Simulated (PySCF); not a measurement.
# Timings for C5H4FO: PBE and PBE0

C5H4FO (SMILES Fc1cc[o+]cc1) has 11 atoms, and is taken here with a charge of +1 and with spin multiplicity 1. An NMR calculation at the PBE0/pcSseg-1 level (139 basis functions) needed 15 s in PySCF, on 1 thread of an Intel Xeon Platinum 8488C (Sapphire Rapids). Every run below took under a minute.

Neighbour distances: C–F 1.30 Å, C–O 1.31 Å, C–C 1.37 to 1.40 Å, C–H 1.08 Å. NMR calculations with field gradients and fields on a grid, run with PySCF 2.14.0 (with in-house routines). Settings: density fitting. Hardware for each run: 1 thread of an Intel Xeon Platinum 8488C (Sapphire Rapids).

| Method | Basis | Mean C shielding (ppm) | Mean H shielding (ppm) | HOMO–LUMO gap (eV) | Wall time | Notes |
| --- | --- | --- | --- | --- | --- | --- |
| PBE | aug-pcSseg-1 (218 functions) | 23.8 | 22.67 | 4.47 | 40 s | also a triplet excitation |
| PBE0 | pcSseg-1 (139 functions) | 26.5 | 22.62 | 6.40 | 15 s |  |

No cost ratio is given, since the runs differ in settings.

Times are wall-clock times, each measured once on a shared host, where other jobs can slow it. Results belong to these settings; their convergence is not shown here.
